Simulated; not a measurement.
How long does r²SCAN take for GeSi2HF?

GeSi2HF (SMILES F[Si]#[Ge][SiH]) has 5 atoms, and is taken here as neutral and with spin multiplicity 1. A run at the r²SCAN-D4/def2-SVP level (87 basis functions) finished in 1.1 s, on 2 threads of an Intel Xeon Platinum 8375C (Ice Lake). Every run below took under ten seconds.

Neighbour distances: Ge–Si 2.18 to 2.42 Å, Si–F 1.64 Å, Si–H 1.52 Å. Single points, run with an electronic-structure code. Each run used 2 threads of an Intel Xeon Platinum 8375C (Ice Lake).

Method     Basis                    Energy (hartree)  HOMO–LUMO gap (eV)  Wall time  Notes
r²SCAN-D4  def2-SVP (87 functions)  −2755.76492       2.31                1.1 s      no search from other starts
HF         STO-3G (42 functions)    −2721.36842       –                   0.32 s

No cost ratio is given, since the runs differ in settings.

The r²SCAN-D4/def2-SVP run was launched with:
    dft run input.yaml --threads 2 --pin off --max-ram 4350MiB --events-out events.jsonl --progress --plain --runs-dir runs

Each time is the wall time of a single run on a shared host, where other jobs can slow it. The program was a development build of December 2026, and later builds may differ in speed. Unless noted, its times include a search for a lower state from other starts. The results hold for the settings shown, and need not be converged.
